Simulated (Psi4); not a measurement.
# SiH4Te: results and run times by method

SiH4Te (SMILES [SiH3][TeH]) has 6 atoms, and is taken here as neutral and with spin multiplicity 3, which need not be its ground state. A run at the MP3/def2-TZVP level (111 basis functions) took 33 s in Psi4, on 1 thread of an Intel Xeon Platinum 8375C (Ice Lake). Every run below took under a minute.

Neighbour distances: Si–Te 2.49 Å, Te–H 1.66 Å, Si–H 1.48 Å. Single points, run with Psi4 1.11. Settings: def2-TZVP (111 functions); unrestricted; core potential.

| Method | Energy (hartree) | Correlation energy (hartree) | Dipole (D) | Wall time | Hardware | Notes |
| --- | --- | --- | --- | --- | --- | --- |
| CAM-B3LYP | −559.78584 | – | 0.21 | 44 s | 1 thread, Intel Xeon Platinum 8488C (Sapphire Rapids) |  |
| ωB97X | −559.82318 | – | 0.20 | 46 s | 1 thread, Intel Xeon Platinum 8488C (Sapphire Rapids) |  |
| DSD-PBEP86 | −559.17117 | – | – | 41 s | 1 thread, Intel Xeon Platinum 8375C (Ice Lake) | 9 frozen orbitals; density fitting for correlation |
| MP3 | −558.71091 | −0.56488 | – | 33 s | 1 thread, Intel Xeon Platinum 8375C (Ice Lake) | 9 frozen orbitals |

No ratio to CAM-B3LYP is drawn for DSD-PBEP86 or MP3, since the runs differ in hardware and settings.

The MP3 run was launched with `python h4site.py`.

Times are wall-clock times, each measured once on a shared host, where other jobs can slow it. Results belong to these settings; their convergence is not shown here.
